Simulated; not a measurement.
# Hf17O31: results and run times by method

The system is a supercell of composition Hf17O31 with a charge of −1 per cell. A run at the HSE06 level (48 atoms, 1×1×1 shifted k mesh) needed 55 s, on one NVIDIA H100 GPU and 4 threads of an AMD EPYC 7R13 (Zen 3). Every run below took under a minute.

Cell: 48 atoms, edges of 10.192, 10.353 and 5.271 Å, angles of 90°, 99.6° and 90°, 11.42 Å³ per atom. Single points with forces, populations and analysis of states, computed with an electronic-structure code. Settings: a 1×1×1 shifted k mesh; spin-polarised; symmetry off. Hardware for each run: one NVIDIA H100 GPU and 4 threads of an AMD EPYC 7R13 (Zen 3).
- r²SCAN (plane waves to 500 eV with PAW): 16 s; gap 0.60 eV, largest force 0.544 eV/Å, net moment 1.00 μB
- HSE06 (plane waves to 420 eV with PAW): 55 s; gap 1.12 eV, largest force 0.508 eV/Å, net moment 1.00 μB

No ratio is drawn from the two times, since the runs differ in settings. At one k point in this cell, the results of HSE06 may be off. The forces show that the atoms are well away from equilibrium.

The HSE06 run was launched with `dft run in.yaml --threads 4 --pin off --max-ram 61750MiB --runs-dir r --events-out ev --progress --plain --backend cuda --devices 0, --max-vram 37GiB`.

Times are wall-clock times, each measured once on a shared host, where other jobs can slow it. Other jobs may have used the GPU too. The program was a development build of December 2026, and later builds may differ in speed. With spin, its times can include a search for a lower state. Gaps lie between the cell's highest filled and lowest empty level on the k mesh. The 1×1×1 mesh is coarse, and a denser one would cost more. The results hold for the settings shown, and need not be converged.
